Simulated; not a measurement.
# The cost of calculations on MnB26P27

The system is a supercell of composition MnB26P27 with a charge of −1 per cell. A run at the r²SCAN level (54 atoms, 3×3×3 k mesh) needed 24 min, on 4 threads of an Arm Neoverse V2.

Starting cell: 54 atoms, edges of 9.627 Å, angles of 60°, 11.68 Å³ per atom. Relaxation of the atoms, computed with an electronic-structure code. Further output: populations and field gradients. Settings: plane waves to 420 eV with PAW; a 3×3×3 k mesh; spin-polarised. PBE took 7.7 min on 4 threads of an Arm Neoverse V2. Result: no gap, net moment 0.95 μB.

Cell: 54 atoms, edges of 9.627 Å, angles of 60°, 11.68 Å³ per atom. Its atoms' positions may differ from those above. Single point with forces, stress, populations and field gradients, computed with an electronic-structure code. Settings: plane waves to 500 eV with PAW; a 3×3×3 k mesh; spin-polarised. r²SCAN took 24 min on 4 threads of an Arm Neoverse V2. Result: no gap, largest force 0.119 eV/Å, net moment 1.00 μB.

The r²SCAN run was launched with `dft run input.yaml --threads 4 --pin off --max-ram 8192MiB --backend cpu --events-out ev --progress --plain --runs-dir out`.

Times are wall-clock times, each measured once on a shared host, where other jobs can slow it. The program was a development build of December 2026, and later builds may differ in speed. With spin, its times can include a search for a lower state. The results hold for the settings shown, and need not be converged.
